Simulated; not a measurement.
# Li5H4: results and run times by method

Li5H4 has 9 atoms, and is taken here with a charge of −1 and with spin multiplicity 3, which need not be its ground state. A run at the PBE0-D4/def2-TZVPD level (121 basis functions) took 4.1 s, on 4 threads of an Arm Neoverse V2. Every run below took under ten seconds.

Neighbour distances: Li–Li 2.48 to 2.98 Å, Li–H 1.69 to 1.84 Å. Single points, run with an electronic-structure code. Settings: def2-TZVPD (121 functions); unrestricted; no search from other starts. Each run used 4 threads of an Arm Neoverse V2.

| Method | Energy (hartree) | Wall time | Notes |
| --- | --- | --- | --- |
| PBE-D4 | −39.91491 | 3.6 s | started from an earlier run |
| r²SCAN-D4 | −40.00692 | 6.5 s | started from an earlier run |
| PBE0-D4 | −39.93944 | 4.1 s |  |

No ratio to PBE-D4 is drawn for r²SCAN-D4 or PBE0-D4, because of different settings or a start from an earlier run. The highest filled level lies above zero in at least one run, where the extra charge is then held only by the finite basis.

The PBE0-D4 run was launched with `dft run in.yaml --threads 4 --pin off --events-out ev --progress --plain --max-ram 3916MiB`.

Times are wall-clock times, each measured once on a shared host, where other jobs can slow it. The program was a development build of December 2026, and later builds may differ in speed. Results belong to these settings; their convergence is not shown here.
